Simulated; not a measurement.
How long does SC-NEVPT2 take for GeSiNH?

GeSiNH has 4 atoms, and is taken here as neutral and with spin multiplicity 3, which need not be its ground state. A run at the SC-NEVPT2(4,6)/STO-3G level (33 basis functions) took 2.1 s, on 1 thread of an Arm Neoverse V1. Every run below took under five minutes.

Neighbour distances: Ge–N 1.87 Å, Si–N 1.68 Å, N–H 1.06 Å. Single points, run with an electronic-structure code. Each one ran with 1 thread of an Arm Neoverse V1.

Method          Basis                   Energy (hartree)  Correlation energy (hartree)  Wall time  Notes
BLYP            cc-pVDZ (64 functions)  −2421.79581       –                             13 s       unrestricted
PBE             cc-pVDZ (64 functions)  −2421.22008       –                             14 s       unrestricted
r²SCAN          cc-pVDZ (64 functions)  −2421.66937       –                             32 s       unrestricted
HF              cc-pVDZ (64 functions)  −2419.22792       –                             13 s       unrestricted
B3LYP           cc-pVDZ (64 functions)  −2421.80058       –                             10 s       unrestricted
PBE0            cc-pVDZ (64 functions)  −2421.28599       –                             12 s       unrestricted
ωB97M-V         cc-pVDZ (64 functions)  −2421.57948       –                             64 s       unrestricted
B2PLYP          cc-pVDZ (64 functions)  −2421.13495       –                             17 s       20 frozen orbitals; unrestricted
MP2             6-31G* (71 functions)   −2419.23297       −0.28150                      2.9 s      20 frozen orbitals; unrestricted; no search from other starts
RPA@PBE         cc-pVDZ (64 functions)  −2419.70727       −0.53982                      17 s       20 frozen orbitals; unrestricted
SC-NEVPT2(4,6)  STO-3G (33 functions)   −2391.64163       –                             2.1 s      frozen core; restricted open-shell; no search from other starts; also forces

No ratio to PBE/cc-pVDZ is drawn for the higher levels, because of different settings or searches for a lower state.

The SC-NEVPT2(4,6)/STO-3G run was launched with:
    dft run in.yaml --threads 1 --pin off --events-out ev --progress --plain --max-ram 2393MiB

Times are wall-clock times, each measured once on a shared host, where other jobs can slow it. The program was a development build of December 2026, and later builds may differ in speed. Unless noted, its times include a search for a lower state from other starts. The results hold for the settings shown, and need not be converged.
